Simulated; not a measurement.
# How long does r²SCAN take for CH3F3InN?

CH3F3InN has 9 atoms, and is taken here as neutral and with spin multiplicity 1. A run at the r²SCAN-D4/def2-SVP level (111 basis functions) took 2.3 s, on 2 threads of an Arm Neoverse V1. Every run below took under ten seconds.

Neighbour distances include: In–F 2.28 Å, C–F 1.33 Å, C–N 1.24 Å, F–H 1.02 Å. No bond of normal length joins CH2FN, InF and HF, which come within 1.34 Å. Single points, run with an electronic-structure code. Each one ran with 2 threads of an Arm Neoverse V1.
- r²SCAN-D4 (def2-SVP, 111 functions; no search from other starts; core potential): 2.3 s; energy −583.97920 hartree
- HF (STO-3G, 55 functions): 0.61 s; energy −6069.76183 hartree

No ratio is drawn from the two times, since the runs differ in settings.

The r²SCAN-D4/def2-SVP run was launched with `dft run input.yaml --threads 2 --pin off --max-ram 4350MiB --events-out events.jsonl --progress --plain --runs-dir runs`.

Each time is the wall time of a single run on a shared host, where other jobs can slow it. The program was a development build of December 2026, and later builds may differ in speed. Unless noted, its times include a search for a lower state from other starts. Results belong to these settings; their convergence is not shown here.
